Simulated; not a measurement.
Timings for C2H4FNO2Si: PBE, CCSD(T) and more

C2H4FNO2Si has 11 atoms, and is taken here with a charge of +1 and with spin multiplicity 2. A run at the CCSD(T)/def2-TZVPP level (284 basis functions) finished in 27 s, on one NVIDIA H100 GPU and 2 threads of an AMD EPYC 7R13 (Zen 3). Every run below took under a minute.

Neighbour distances include: Si–F 1.59 Å, Si–O 1.61 Å, Si–N 1.70 Å, C–O 1.16 to 1.41 Å. Single points, run with an electronic-structure code. Settings: unrestricted. Hardware for each run: one NVIDIA H100 GPU and 2 threads of an AMD EPYC 7R13 (Zen 3).

Method     Basis                       Energy (hartree)  Correlation energy (hartree)  Wall time  Notes
PBE-D4     def2-TZVPP (284 functions)  −672.55213        –                             7.0 s
r²SCAN-D4  def2-TZVPP (284 functions)  −672.89288        –                             8.5 s
B3LYP-D4   def2-TZVPP (284 functions)  −673.12695        –                             6.0 s
PBE0-D4    def2-TZVPP (284 functions)  −672.55955        –                             6.5 s
ωB97M-V    def2-TZVPP (284 functions)  −672.94468        –                             8.0 s
B2PLYP     def2-TZVPP (284 functions)  −672.71002        –                             8.5 s      11 frozen orbitals
MP2        def2-QZVPP (532 functions)  −671.97157        −1.36209                      16 s       11 frozen orbitals
CCSD(T)    def2-TZVPP (284 functions)  −671.94328        −1.36112                      27 s       11 frozen orbitals

No ratio to PBE-D4/def2-TZVPP is drawn for the higher levels, because of different settings or searches for a lower state. ⟨S²⟩ of the unrestricted determinant reaches 0.92, against 0.75 for a pure spin state.

The CCSD(T)/def2-TZVPP run was launched with:
    dft run in.yaml --threads 2 --pin off --events-out ev --progress --plain --max-ram 32768MiB --backend cuda --devices 0, --max-vram 18GiB

Times are wall-clock times, each measured once on a shared host, where other jobs can slow it. Other jobs may have used the GPU too. The times of the program are those of a development build of December 2026. Unless noted, its times include a search for a lower state from other starts. The results hold for the settings shown, and need not be converged.
